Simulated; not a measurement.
# The cost of calculations on LiAgF3

The system is a crystal of composition LiAgF3. A relaxation of cell and atoms at the r²SCAN level (5 atoms, 4×4×4 k mesh) took 41 s, on 1 thread of a virtual AMD Turin (Zen 5). Every run below took under a minute.

Starting cell: 5 atoms, space group Pm-3m, edges of 4.002 Å, angles of 90°, 12.82 Å³ per atom. Relaxations of cell and atoms, computed with an electronic-structure code. Further output: populations. Settings: a 4×4×4 k mesh; spin-polarised.

| Method | Basis | Relaxed volume (Å³/atom) | Gap (eV) | Net moment (μB) | Wall time | Hardware |
| --- | --- | --- | --- | --- | --- | --- |
| PBE | PAW, 420 eV | 10.87 | none | 1.00 | 20 s | 1 thread, Arm Neoverse V1 |
| r²SCAN | PAW, 500 eV | 10.09 | none | 1.00 | 41 s | 1 thread, virtual AMD Turin (Zen 5) |

No cost ratio is given, since the runs differ in hardware and settings.

The r²SCAN run was launched with `dft run input.yaml --threads 1 --pin off --max-ram 3072MiB --backend cpu --events-out ev --progress --plain --runs-dir out`.

Each time is the wall time of a single run on a shared host, where other jobs can slow it. The program was a development build of December 2026, and later builds may differ in speed. Some runs may not have reached the lowest state. Results belong to these settings; their convergence is not shown here.
